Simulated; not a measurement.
# HfB4Si2: results and run times by method

The system is a crystal of composition HfB4Si2. A run at the r²SCAN level (7 atoms, 8×8×6 k mesh) needed 66 s, on 1 thread of an Intel Xeon Platinum 8259CL (Cascade Lake). Every run below took under ten minutes.

Cell: 7 atoms, space group Cm, edges of 4.040, 4.040 and 6.101 Å, angles of 110.4°, 110.4° and 75°, 12.34 Å³ per atom. Single points with forces and stress, run with an electronic-structure code. Settings: an 8×8×6 k mesh; no spin polarisation. Each one ran with 1 thread of an Intel Xeon Platinum 8259CL (Cascade Lake).

| Method | Basis | Gap (eV) | Pressure (GPa) | Largest force (eV/Å) | Wall time | Notes |
| --- | --- | --- | --- | --- | --- | --- |
| PBE | PAW, 420 eV | none | 0.0 | 0.006 | 5.5 min | also bands on a path, DOS, Bader charges, populations and fields on a grid |
| r²SCAN | PAW, 500 eV | none | −1.4 | 0.155 | 66 s |  |

No cost ratio is given, since the runs differ in settings.

The r²SCAN run was launched with `dft run input.yaml --threads 1 --pin off --max-ram 2560MiB --backend cpu --events-out ev --progress --plain --runs-dir out`.

Times are wall-clock times, each measured once on a shared host, where other jobs can slow it. The times of the program are those of a development build of December 2026. The results hold for the settings shown, and need not be converged.
